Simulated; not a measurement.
# What PBE and MP2 cost for C5H5F6FeIP2

C5H5F6FeIP2 has 20 atoms, and is taken here as neutral and with spin multiplicity 1. A run at the MP2/def2-SVP level (272 basis functions) took 19 s, on 6 threads of an Intel Xeon at 2.7 GHz, building on an earlier run. Every run below took under a minute.

Neighbour distances include: Fe–I 2.60 Å, Fe–P 2.07 Å, Fe–C 2.06 to 2.09 Å, P–F 1.58 to 1.59 Å. Single points, run with an electronic-structure code. Settings: no search from other starts; core potential. Each one ran with 6 threads of an Intel Xeon at 2.7 GHz.

| Method | Basis | Energy (hartree) | Correlation energy (hartree) | HOMO–LUMO gap (eV) | Dipole (D) | Wall time | Notes |
| --- | --- | --- | --- | --- | --- | --- | --- |
| PBE-D4 | def2-TZVP (540 functions) | −3036.15855 | – | 2.04 | – | 13 s | started from an earlier run |
| r²SCAN-D4 | def2-TZVP (540 functions) | −3037.18907 | – | 2.45 | 4.94 | 27 s | started from an earlier run; also forces |
| HSE06 | def2-SVP (272 functions) | −3034.68796 | – | – | 4.92 | 14 s | also forces |
| PBE0-D4 | def2-TZVP (540 functions) | −3036.19482 | – | 4.56 | – | 35 s | started from an earlier run |
| MP2 | def2-SVP (272 functions) | −3031.12137 | −2.65284 | – | – | 19 s | 30 frozen orbitals; started from an earlier run |

No ratio to PBE-D4/def2-TZVP is drawn for the higher levels, because of different settings or a start from an earlier run.

The MP2/def2-SVP run was launched with `dft run in.yaml --threads 6 --pin off --events-out ev --progress --plain --max-ram 7833MiB`.

Times are wall-clock times, each measured once on a host shared with other jobs, which makes it rough. The program was a development build of December 2026, and later builds may differ in speed. The results hold for the settings shown, and need not be converged.
